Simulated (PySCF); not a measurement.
# How long does PBE0 take for C5H6OS?

C5H6OS (SMILES CSc1ccco1) has 13 atoms, and is taken here as neutral and with spin multiplicity 1. An NMR calculation at the PBE0/pcSseg-2 level (343 basis functions) needed 34 s in PySCF, on 1 thread of an AMD EPYC 9R45 (Zen 5). Every run below took under a minute.

Neighbour distances: C–S 1.73 to 1.81 Å, C–O 1.35 to 1.36 Å, C–C 1.35 to 1.42 Å, C–H 1.08 to 1.09 Å. NMR calculations, run with PySCF 2.14.0 (with in-house routines). Settings: pcSseg-2 (343 functions); density fitting. Hardware for each run: 1 thread of an AMD EPYC 9R45 (Zen 5).

| Method | Mean C shielding (ppm) | Mean H shielding (ppm) | HOMO–LUMO gap (eV) | Wall time | Notes |
| --- | --- | --- | --- | --- | --- |
| KT3 | 74.8 | 26.99 | 4.08 | 46 s |  |
| B97-2 | 70.5 | 26.99 | 5.73 | 31 s |  |
| PBE0 | 69.1 | 26.87 | 6.01 | 34 s | also field gradients |
| ωB97X-D | 68.1 | 27.00 | 9.56 | 41 s |  |

At the same numerical settings on the same kind of machine, ωB97X-D took about 0.89 times as long as KT3. A ratio under one can come from fewer iterations or a quieter host. No ratio to KT3 is drawn for PBE0, since the runs differ in settings.

Times are wall-clock times, each measured once on a shared host, where other jobs can slow it. The results hold for the settings shown, and need not be converged.
